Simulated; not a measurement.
The cost of calculations on GeNHOClF

GeNHOClF (SMILES O[N]=[Ge]([F])[Cl]) has 6 atoms, and is taken here as neutral and with spin multiplicity 1. A run at the r²SCAN-D4/def2-SVP level (97 basis functions) finished in 2.5 s, on 1 thread of an Intel Xeon Platinum 8259CL (Cascade Lake). Every run below took under ten seconds.

Neighbour distances include: Ge–Cl 2.09 Å, Ge–F 1.84 Å, Ge–N 1.77 Å, N–O 1.36 Å. Single points, computed with an electronic-structure code. Each run used 1 thread of an Intel Xeon Platinum 8259CL (Cascade Lake).

Method     Basis                    Energy (hartree)  HOMO–LUMO gap (eV)  Wall time  Notes
r²SCAN-D4  def2-SVP (97 functions)  −2766.85264       2.84                2.5 s      no search from other starts
HF         STO-3G (43 functions)    −2732.45604       –                   0.60 s

No ratio is drawn from the two times, since the runs differ in settings.

The r²SCAN-D4/def2-SVP run was launched with:
    dft run input.yaml --threads 1 --pin off --max-ram 2610MiB --events-out events.jsonl --progress --plain --runs-dir runs

Times are wall-clock times, each measured once on a shared host, where other jobs can slow it. The program was a development build of December 2026, and later builds may differ in speed. Unless noted, its times include a search for a lower state from other starts. Results belong to these settings; their convergence is not shown here.
